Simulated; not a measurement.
# Timings for BSiH3SO: PBE, CCSD(T) and more

BSiH3SO has 7 atoms, and is taken here as neutral and with spin multiplicity 1. A run at the CCSD(T)/def2-TZVPP level (188 basis functions) took 42 s, on 2 threads of an Arm Neoverse V2. Every run below took under a minute.

Neighbour distances include: Si–S 2.17 Å, B–S 1.79 Å, B–Si 1.94 Å, B–O 1.34 Å. Single points, run with an electronic-structure code. Settings: def2-TZVPP (188 functions). Each one ran with 2 threads of an Arm Neoverse V2.

| Method | Energy (hartree) | Correlation energy (hartree) | HOMO–LUMO gap (eV) | Wall time | Notes |
| --- | --- | --- | --- | --- | --- |
| PBE-D4 | −789.26061 | – | – | 1.9 s |  |
| r²SCAN-D4 | −789.58989 | – | – | 4.7 s |  |
| B3LYP-D4 | −789.74354 | – | – | 2.6 s |  |
| PBE0-D4 | −789.32346 | – | 6.24 | 2.5 s |  |
| ωB97M-V | −789.61568 | – | – | 9.0 s |  |
| CCSD(T) | −788.57419 | −0.68962 | – | 42 s | 12 frozen orbitals |

On like hardware and at like settings, r²SCAN-D4 took about 2.5 times as long as PBE-D4, ωB97M-V about 4.7 times and CCSD(T) about 22 times.

The CCSD(T) run was launched with `dft run in.yaml --threads 2 --pin off --events-out ev --progress --plain --max-ram 4352MiB`.

Each time is the wall time of a single run on a shared host, where other jobs can slow it. The times of the program are those of a development build of December 2026. Unless noted, its times include a search for a lower state from other starts. The results hold for the settings shown, and need not be converged.
